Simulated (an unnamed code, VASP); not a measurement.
# CaB9N9 at 2 levels of theory: results, times and hardware

The system is a slab of composition CaB9N9. A relaxation of the atoms at the r²SCAN level (19 atoms, 2×2×1 k mesh) needed 2.6 min in the unnamed code, on 2 threads of an Intel Xeon 6975P-C (Granite Rapids).

Starting cell: 19 atoms, edges of 7.530, 7.530 and 13.000 Å, angles of 90°, 90° and 120°. Relaxation of the atoms, run with the unnamed code. Settings: plane waves to 500 eV with PAW; a 2×2×1 k mesh; no spin polarisation. r²SCAN took 2.6 min on 2 threads of an Intel Xeon 6975P-C (Granite Rapids). Result: gap 1.77 eV.

Starting cell: 19 atoms, edges of 7.530, 7.530 and 13.000 Å, angles of 90°, 90° and 120°. Its atoms' positions may differ from those above. Relaxation of the atoms, run with VASP 6.6.1. Settings: plane waves to 520 eV with PAW (B, Ca_sv, N); a 2×2×1 k mesh; no spin polarisation; LDA, with 1 MPI rank on an AMD EPYC 9R14 (Zen 4). Result: gap 1.38 eV.

The r²SCAN run was launched with `dft run input.yaml --threads 2 --pin off --max-ram 5120MiB --backend cpu --events-out ev --progress --plain --runs-dir out`.

Each time is the wall time of a single run on a host shared with other jobs, which makes it rough. The times of the unnamed code are those of a development build of December 2026. Gaps lie between the cell's highest filled and lowest empty level on the k mesh. Results belong to these settings; their convergence is not shown here.
